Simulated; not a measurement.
What HF and r²SCAN cost for Sn2GeH6

Sn2GeH6 has 9 atoms, and is taken here as neutral and with spin multiplicity 1. A run at the r²SCAN-D4/def2-SVP level (114 basis functions) took 1.3 s, on 2 threads of an Intel Xeon 6975P-C (Granite Rapids). Every run below took under ten seconds.

Neighbour distances: Sn–H 1.84 to 2.06 Å, Ge–H 1.66 to 1.87 Å. No bond of normal length joins SnGeH5 and SnH, which come within 2.24 Å. Single points, computed with an electronic-structure code. Each run used 2 threads of an Intel Xeon 6975P-C (Granite Rapids).

Method     Basis                     Energy (hartree)  HOMO–LUMO gap (eV)  Wall time  Notes
r²SCAN-D4  def2-SVP (114 functions)  −2509.01577       2.47                1.3 s      no search from other starts; core potential
HF         STO-3G (78 functions)     −13981.58869      –                   0.97 s

No cost ratio is given, since the runs differ in settings.

The r²SCAN-D4/def2-SVP run was launched with:
    dft run input.yaml --threads 2 --pin off --max-ram 4350MiB --events-out events.jsonl --progress --plain --runs-dir runs

Each time is the wall time of a single run on a shared host, where other jobs can slow it. The program was a development build of December 2026, and later builds may differ in speed. Unless noted, its times include a search for a lower state from other starts. The results hold for the settings shown, and need not be converged.
